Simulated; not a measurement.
# C4H7NSSi at 3 levels of theory: results, times and hardware

C4H7NSSi (SMILES [SiH3]c1cc(S)c[nH]1) has 14 atoms, and is taken here as neutral and with spin multiplicity 1. A run at the CCSD(T)/def2-SVP level (141 basis functions) needed 12 s, on 2 threads of an Intel Xeon 6975P-C (Granite Rapids). Every run below took under a minute.

Neighbour distances include: C–S 1.77 Å, Si–C 1.86 Å, C–N 1.36 to 1.39 Å, C–C 1.39 to 1.43 Å. Single points, computed with an electronic-structure code. Each run used 2 threads of an Intel Xeon 6975P-C (Granite Rapids).
- MP2 (def2-TZVPP, 337 functions; 15 frozen orbitals): 9.6 s; energy −897.68446 hartree, correlation energy −1.14302 hartree
- CCSD(T) (def2-SVP, 141 functions; 15 frozen orbitals): 12 s; energy −897.08965 hartree, correlation energy −1.01961 hartree

No ratio is drawn from the two times, since the runs differ in settings.

Another geometry was used too. Neighbour distances include: C–S 1.76 Å, Si–C 1.87 Å, C–N 1.35 to 1.37 Å, C–C 1.37 to 1.41 Å. Single point, computed with an electronic-structure code. Settings: def2-SVP (141 functions); no search from other starts. r²SCAN-D4 took 1.8 s on 2 threads of an Intel Xeon 6975P-C (Granite Rapids). Result: energy −898.51450 hartree, HOMO–LUMO gap 4.50 eV.

The CCSD(T)/def2-SVP run was launched with `dft run input.yaml --threads 2 --pin off --max-ram 5220MiB --events-out events.jsonl --progress --plain --runs-dir runs`.

Times are wall-clock times, each measured once on a host shared with other jobs, which makes it rough. The times of the program are those of a development build of December 2026. Unless noted, its times include a search for a lower state from other starts. The results hold for the settings shown, and need not be converged.
